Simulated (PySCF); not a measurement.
The cost of calculations on ReOF6

ReOF6 has 8 atoms, and is taken here with a charge of −1 and with spin multiplicity 1. A run at the CAM-B3LYP level (130 basis functions) finished in 7.8 s in PySCF, on 4 threads of an Arm Neoverse V1, building on an earlier run. Every run below took under ten seconds.

Neighbour distances: Re–F 1.92 to 1.93 Å, Re–O 1.72 Å. Single points with forces, computed with PySCF 2.14.0. Settings: Re def2-SVP with ECP60, O def2-SVP, F def2-SVP (130 functions); density fitting; started from an earlier run. Each one ran with 4 threads of an Arm Neoverse V1.

Method     Energy (hartree)  HOMO–LUMO gap (eV)  Wall time
revPBE     −752.19103        2.98                5.7 s
CAM-B3LYP  −752.08812        8.12                7.8 s
TPSSh      −752.28892        4.14                8.0 s
ωB97X      −752.14868        10.13               7.4 s

No ratio to revPBE is drawn for CAM-B3LYP, TPSSh or ωB97X, because of a start from an earlier run.

The CAM-B3LYP run was launched with:
    OMP_NUM_THREADS=4 python run.py

Each time is the wall time of a single run on a host shared with other jobs, which makes it rough. Results belong to these settings; their convergence is not shown here.
